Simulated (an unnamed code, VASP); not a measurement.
Au2CdS2: results and run times by method

The system is a crystal of composition Au2CdS2. A relaxation of cell and atoms at the r²SCAN+rVV10 level (10 atoms, 6×6×2 k mesh) took 1.7 min in the unnamed code, on 4 threads of an Arm Neoverse V1.

Starting cell: 10 atoms, space group P6_3/mmc, edges of 4.139, 4.139 and 15.332 Å, angles of 90°, 90° and 120°, 22.75 Å³ per atom. Relaxation of cell and atoms, run with the unnamed code. Further output: fields on a grid. Settings: plane waves to 500 eV with PAW; a 6×6×2 k mesh; no spin polarisation. r²SCAN+rVV10 took 1.7 min on 4 threads of an Arm Neoverse V1. Result: relaxed volume 22.22 Å³/atom, no gap.

The cell is the same as at the start above. Single point with forces, stress and fields on a grid, run with VASP 6.6.1. Settings: plane waves to 500 eV with PAW (Au, Cd, S); a 6×6×2 k mesh; no spin polarisation; PBEsol. Result: no gap, pressure 0.1 GPa, largest force 0.028 eV/Å.

The r²SCAN+rVV10 run was launched with:
    dft run input.yaml --threads 4 --pin off --max-ram 4608MiB --backend cpu --events-out ev --progress --plain --runs-dir out

Times are wall-clock times, each measured once on a shared host, where other jobs can slow it. The unnamed code was a development build of December 2026, and later builds may differ in speed. Results belong to these settings; their convergence is not shown here.
